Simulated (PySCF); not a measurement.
# Timings for CH8BPSi: OPBE, PBE0 and more

CH8BPSi (SMILES CBP[SiH3]) has 12 atoms, and is taken here as neutral and with spin multiplicity 1. An NMR calculation at the PBE0/pcSseg-1 level (122 basis functions) finished in 17 s in PySCF, on 1 thread of an Arm Neoverse V1.

Neighbour distances include: Si–P 2.22 Å, B–P 1.85 Å, B–C 1.57 Å, P–H 1.38 Å. NMR calculations, computed with PySCF 2.14.0 (with in-house routines). Settings: density fitting.
- OPBE (6-31G, 60 functions; continuum solvent, water; also field gradients): 5.5 s on 1 thread of an Arm Neoverse V1; mean C shielding 181.2 ppm, mean H shielding 29.41 ppm, HOMO–LUMO gap 4.25 eV
- PBE0 (pcSseg-1, 122 functions; also field gradients and fields on a grid): 17 s on 1 thread of an Arm Neoverse V1; mean C shielding 168.2 ppm, mean H shielding 28.26 ppm, HOMO–LUMO gap 5.90 eV
- ωB97X-D (pcseg-1, 104 functions): 6.3 s on 1 thread of an AMD EPYC 7B13 (Zen 3); mean C shielding 180.0 ppm, mean H shielding 28.55 ppm, HOMO–LUMO gap 9.48 eV

No ratio to OPBE/6-31G is drawn for PBE0/pcSseg-1 or ωB97X-D/pcseg-1, since the runs differ in hardware or settings.

Each time is the wall time of a single run on a shared host, where other jobs can slow it. Results belong to these settings; their convergence is not shown here.
